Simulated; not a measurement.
# The cost of calculations on CH5AlClFOSi

CH5AlClFOSi has 11 atoms, and is taken here as neutral and with spin multiplicity 1. A run at the CCSD(T)/def2-TZVPP level (289 basis functions) took 7.0 min, on 4 threads of an Arm Neoverse V1. Every run below took under ten minutes.

Neighbour distances include: Al–Cl 2.57 Å, Al–Si 2.46 Å, Si–F 1.61 Å, C–Cl 1.82 Å. Single points, computed with an electronic-structure code. Each run used 4 threads of an Arm Neoverse V1.

| Method | Basis | Energy (hartree) | Correlation energy (hartree) | HOMO–LUMO gap (eV) | Dipole (D) | Wall time | Notes |
| --- | --- | --- | --- | --- | --- | --- | --- |
| PBE-D4 | def2-TZVPP (289 functions) | −1207.84665 | – | 4.27 | 3.07 | 4.1 s | also forces |
| r²SCAN-D4 | def2-TZVPP (289 functions) | −1208.36105 | – | 4.83 | 3.18 | 8.5 s | also forces |
| PBE0-D4 | def2-TZVPP (289 functions) | −1207.94020 | – | 6.31 | – | 6.0 s |  |
| ωB97M-V | def2-TZVPP (289 functions) | −1208.41747 | – | 10.01 | 3.03 | 20 s | also forces |
| ωB97X-V | def2-TZVPP (289 functions) | −1208.32084 | – | 10.56 | – | 14 s |  |
| B2PLYP | def2-TZVPP (289 functions) | −1208.03865 | – | – | – | 10 s | 18 frozen orbitals |
| MP2 | def2-QZVPP (531 functions) | −1206.84987 | −1.13820 | – | – | 38 s | 18 frozen orbitals |
| CCSD(T) | def2-TZVPP (289 functions) | −1206.81002 | −1.13781 | – | – | 7.0 min | 18 frozen orbitals |

On like hardware and at like settings, r²SCAN-D4/def2-TZVPP took about 2.1 times as long as PBE-D4/def2-TZVPP, and ωB97M-V/def2-TZVPP about 4.9 times. No ratio to PBE-D4/def2-TZVPP is drawn for the other higher levels, since the runs differ in settings.

The CCSD(T)/def2-TZVPP run was launched with `dft run in.yaml --threads 4 --pin off --events-out ev --progress --plain --max-ram 10444MiB`.

Each time is the wall time of a single run on a host shared with other jobs, which makes it rough. The times of the program are those of a development build of December 2026. Unless noted, its times include a search for a lower state from other starts. Results belong to these settings; their convergence is not shown here.
